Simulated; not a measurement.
# How long does r²SCAN take for Hf5Ir3?

The system is a crystal of composition Hf5Ir3. A relaxation of cell and atoms at the r²SCAN level (16 atoms, 6×6×6 k mesh) needed 12 min, on 4 threads of an Intel Xeon at 2.5 GHz (Skylake/Cascade Lake).

Starting cell: 16 atoms, space group P6_3/mcm, edges of 7.985, 7.985 and 5.537 Å, angles of 90°, 90° and 120°, 19.11 Å³ per atom. Relaxations of cell and atoms, computed with an electronic-structure code. Settings: no spin polarisation.
- PBE (plane waves to 420 eV with PAW; 6×6×8 mesh): 6.7 min on 1 thread of an Intel Xeon 6975P-C (Granite Rapids); relaxed volume 19.08 Å³/atom, no gap
- r²SCAN (plane waves to 500 eV with PAW; 6×6×6 mesh): 12 min on 4 threads of an Intel Xeon at 2.5 GHz (Skylake/Cascade Lake); relaxed volume 18.79 Å³/atom, no gap

No ratio is drawn from the two times, since the runs differ in hardware and settings.

The r²SCAN run was launched with `dft run input.yaml --threads 4 --pin off --max-ram 8192MiB --backend cpu --events-out ev --progress --plain --runs-dir out`.

Times are wall-clock times, each measured once on a host shared with other jobs, which makes it rough. The program was a development build of December 2026, and later builds may differ in speed. Results belong to these settings; their convergence is not shown here.
